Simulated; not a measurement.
# How long does CCSD(T) take for C3H7F3Si2?

C3H7F3Si2 (SMILES C=C([SiH2]C)[Si](F)(F)F) has 15 atoms, and is taken here as neutral and with spin multiplicity 1. A run at the CCSD(T)/def2-SVP level (155 basis functions) needed 54 s, on 4 threads of an Arm Neoverse V1. Every run below took under a minute.

Neighbour distances include: Si–F 1.61 Å, Si–C 1.83 to 1.89 Å, C–C 1.35 Å, Si–H 1.50 Å. Single points, computed with an electronic-structure code. Each one ran with 4 threads of an Arm Neoverse V1.
- MP2 (def2-TZVPP, 368 functions; 16 frozen orbitals): 17 s; energy −995.76683 hartree, correlation energy −1.47983 hartree
- CCSD(T) (def2-SVP, 155 functions; 16 frozen orbitals): 54 s; energy −994.78790 hartree, correlation energy −1.23796 hartree

No cost ratio is given, since the runs differ in settings.

Another geometry was used too. Neighbour distances include: Si–F 1.59 Å, Si–C 1.86 to 1.91 Å, C–C 1.33 Å, Si–H 1.47 Å. Single point, run with an electronic-structure code. Settings: def2-SVP (155 functions); no search from other starts. r²SCAN-D4 took 2.5 s on 4 threads of an Arm Neoverse V1. Result: energy −996.47935 hartree.

The CCSD(T)/def2-SVP run was launched with `dft run input.yaml --threads 4 --pin off --max-ram 7830MiB --events-out events.jsonl --progress --plain --runs-dir runs`.

Times are wall-clock times, each measured once on a shared host, where other jobs can slow it. The times of the program are those of a development build of December 2026. Unless noted, its times include a search for a lower state from other starts. The results hold for the settings shown, and need not be converged.
